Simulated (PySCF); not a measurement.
# How long does PBE0 take for C6H10Se?

C6H10Se (SMILES CCC1=CCC[Se]1) has 17 atoms, and is taken here as neutral and with spin multiplicity 1. A TDDFT calculation at the PBE0/def2-SVPD level (241 basis functions) needed 65 s in PySCF, on 1 thread of an Intel Xeon Platinum 8259CL (Cascade Lake). Every run below took under five minutes.

Neighbour distances: C–Se 1.93 to 1.97 Å, C–C 1.33 to 1.53 Å, C–H 1.08 to 1.10 Å. TDDFT calculations with polarisability, run with PySCF 2.14.0 (with in-house routines). Settings: density fitting. Each run used 1 thread of an Intel Xeon Platinum 8259CL (Cascade Lake).
- PBE0 (def2-SVPD, 241 functions; 6 singlets and 2 triplets): 65 s; lowest singlet excitation 4.11 eV, HOMO–LUMO gap 5.60 eV
- mPW1PW91 (STO-3G, 58 functions; 1 singlet and 2 triplets; also fields on a grid): 18 s; lowest singlet excitation 5.88 eV, HOMO–LUMO gap 7.18 eV

No ratio is drawn from the two times, since the runs differ in settings.

Times are wall-clock times, each measured once on a host shared with other jobs, which makes it rough. The results hold for the settings shown, and need not be converged.
